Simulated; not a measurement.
# Timings for C4H4N2SSi: r²SCAN, CCSD(T) and more

C4H4N2SSi (SMILES N#Cc1csc([SiH3])n1) has 12 atoms, and is taken here as neutral and with spin multiplicity 1. A run at the CCSD(T)/def2-SVP level (140 basis functions) took 36 s, on 2 threads of an Intel Xeon Platinum 8488C (Sapphire Rapids). Every run below took under a minute.

Neighbour distances include: C–S 1.71 to 1.77 Å, Si–C 1.89 Å, C–N 1.16 to 1.37 Å, C–C 1.39 to 1.43 Å. Single points, computed with an electronic-structure code. Each one ran with 2 threads of an Intel Xeon Platinum 8488C (Sapphire Rapids).
- MP2 (def2-TZVPP, 326 functions; 16 frozen orbitals): 23 s; energy −950.54666 hartree, correlation energy −1.29879 hartree
- CCSD(T) (def2-SVP, 140 functions; 16 frozen orbitals): 36 s; energy −949.85295 hartree, correlation energy −1.14787 hartree

No cost ratio is given, since the runs differ in settings.

Another geometry was used too. Neighbour distances include: C–S 1.71 to 1.77 Å, Si–C 1.89 Å, C–N 1.15 to 1.36 Å, C–C 1.37 to 1.41 Å. Single point, run with an electronic-structure code. Settings: def2-SVP (140 functions); no search from other starts. r²SCAN-D4 took 3.3 s on 2 threads of an Intel Xeon Platinum 8488C (Sapphire Rapids). Result: energy −951.37252 hartree, HOMO–LUMO gap 4.34 eV.

The CCSD(T)/def2-SVP run was launched with `dft run input.yaml --threads 2 --pin off --max-ram 5220MiB --events-out events.jsonl --progress --plain --runs-dir runs`.

Each time is the wall time of a single run on a shared host, where other jobs can slow it. The times of the program are those of a development build of December 2026. Unless noted, its times include a search for a lower state from other starts. Results belong to these settings; their convergence is not shown here.
